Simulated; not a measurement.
# How long does r²SCAN take for Ta5Si?

The system is a crystal of composition Ta5Si. A run at the r²SCAN level (6 atoms, 10×10×4 k mesh) took 23 s, on 1 thread of an Intel Xeon Platinum 8488C (Sapphire Rapids). Every run below took under five minutes.

Cell: 6 atoms, space group P4/mmm, edges of 3.372, 3.372 and 9.172 Å, angles of 90°, 17.38 Å³ per atom. Single points with forces and stress, run with an electronic-structure code. Settings: a 10×10×4 k mesh; no spin polarisation. Each one ran with 1 thread of an Intel Xeon Platinum 8488C (Sapphire Rapids).

| Method | Basis | Gap (eV) | Pressure (GPa) | Largest force (eV/Å) | Wall time | Notes |
| --- | --- | --- | --- | --- | --- | --- |
| PBE | PAW, 420 eV | none | 0.0 | 0.004 | 1.8 min | also bands on a path, DOS, Bader charges, populations and fields on a grid |
| r²SCAN | PAW, 500 eV | none | −2.8 | 0.057 | 23 s |  |

No cost ratio is given, since the runs differ in settings.

The r²SCAN run was launched with `dft run input.yaml --threads 1 --pin off --max-ram 2560MiB --backend cpu --events-out ev --progress --plain --runs-dir out`.

Each time is the wall time of a single run on a host shared with other jobs, which makes it rough. The times of the program are those of a development build of December 2026. The results hold for the settings shown, and need not be converged.
